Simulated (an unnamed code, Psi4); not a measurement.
Timings for ICl2: PBE, B2PLYP and more

ICl2 has 3 atoms, and is taken here with a charge of −1 and with spin multiplicity 3, which need not be its ground state. A run at the B2PLYP/def2-SVPD level (89 basis functions) took 11 s in Psi4, on 1 thread of an Intel Xeon 6975P-C (Granite Rapids).

Neighbour distances: I–Cl 2.58 Å. Single points, run with the unnamed code. Settings: def2-TZVPD (151 functions); unrestricted; no search from other starts; core potential. Each one ran with 2 threads of an Arm Neoverse V2.

Method     Energy (hartree)  Notes
PBE-D4     −1217.79674       started from an earlier run
r²SCAN-D4  −1218.22717       started from an earlier run
PBE0-D4    −1217.87962

No ratio to PBE-D4 is drawn for r²SCAN-D4 or PBE0-D4, because of different settings or a start from an earlier run. The highest filled level lies above zero in at least one run, where the extra charge is then held only by the finite basis.

Another geometry was used too. Neighbour distances: I–Cl 2.60 Å. Single points, run with Psi4 1.11. Settings: def2-SVPD (89 functions); unrestricted; core potential.

Method   Energy (hartree)  Wall time  Hardware                                       Notes
TPSS     −1217.80265       40 s       1 thread, AMD EPYC 7R43 (Zen 3)
ωB97M-V  −1217.79561       39 s       1 thread, Intel Xeon 6975P-C (Granite Rapids)
B2PLYP   −1217.29024       11 s       1 thread, Intel Xeon 6975P-C (Granite Rapids)  14 frozen orbitals; density fitting for correlation

No ratio to TPSS is drawn for ωB97M-V or B2PLYP, since the runs differ in hardware and settings. The highest filled level lies above zero in at least one run, where the extra charge is then held only by the finite basis.

The B2PLYP/def2-SVPD run was launched with:
    python run.py

Times are wall-clock times, each measured once on a host shared with other jobs, which makes it rough. The unnamed code was a development build of December 2026. The results hold for the settings shown, and need not be converged.
